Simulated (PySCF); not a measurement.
# How long does G₀W₀@PBE0 take for GaNH2ClF?

The system is GaNH2ClF in a periodic box. A run at the G₀W₀@PBE0 level (6 atoms, 1×1×1 k mesh) took 31 s in PySCF, on 2 threads of an Arm Neoverse V2, building on an earlier run. Every run below took under a minute.

Cell: 6 atoms, edges of 12.000, 13.000 and 12.000 Å, angles of 90°. Single points, computed with PySCF 2.14.0. Settings: Gaussian basis 6-31g* (all-electron); a 1×1×1 k mesh; no spin polarisation; integrals read from an earlier run. Each run used 2 threads of an Arm Neoverse V2.

| Method | Gap (eV) | Correlation energy (eV/atom) | Wall time | Notes |
| --- | --- | --- | --- | --- |
| RPA@PBE | – | −4.597 | 34 s | 16 frozen bands; time includes a second solve with a finite-size correction |
| G₀W₀@PBE0 | 10.91 | – | 31 s | 16 frozen bands |

No cost ratio is given, because of a start from an earlier run. The 10.91 eV of G₀W₀@PBE0 is a quasiparticle gap; its starting point has 6.90 eV.

The G₀W₀@PBE0 run was launched with `OMP_NUM_THREADS=2 python -u run.py > log`.

Times are wall-clock times, each measured once on a shared host, where other jobs can slow it. Gaps lie between the cell's highest filled and lowest empty level on the k mesh. Results belong to these settings; their convergence is not shown here.
